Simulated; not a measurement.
# The cost of calculations on C2H8CuNS

C2H8CuNS has 13 atoms, and is taken here as neutral and with spin multiplicity 3, which need not be its ground state. A run at the PBE0/def2-SVPD level (185 basis functions) needed 38 s, on 2 threads of an Arm Neoverse V2. Every run below took under a minute.

Neighbour distances include: Cu–S 2.20 Å, Cu–N 1.82 Å, C–S 1.81 Å, N–H 1.02 Å. Single point, run with an electronic-structure code. Settings: def2-SVPD (185 functions); unrestricted. PBE0 took 38 s on 2 threads of an Arm Neoverse V2. Result: energy −2173.38983 hartree.

Another geometry was used too. Neighbour distances include: Cu–S 2.15 Å, Cu–N 1.81 Å, C–S 1.82 Å, N–H 1.02 Å. Single point, run with an electronic-structure code. Settings: def2-SVP (131 functions); unrestricted; no search from other starts. r²SCAN-D4 took 8.4 s on 2 threads of an Arm Neoverse V2. Result: energy −2173.78880 hartree.

The PBE0/def2-SVPD run was launched with `dft run input.yaml --threads 2 --pin off --max-ram 6090MiB --events-out events.jsonl --progress --plain --runs-dir runs`.

Times are wall-clock times, each measured once on a shared host, where other jobs can slow it. The times of the program are those of a development build of December 2026. Unless noted, its times include a search for a lower state from other starts. Results belong to these settings; their convergence is not shown here.
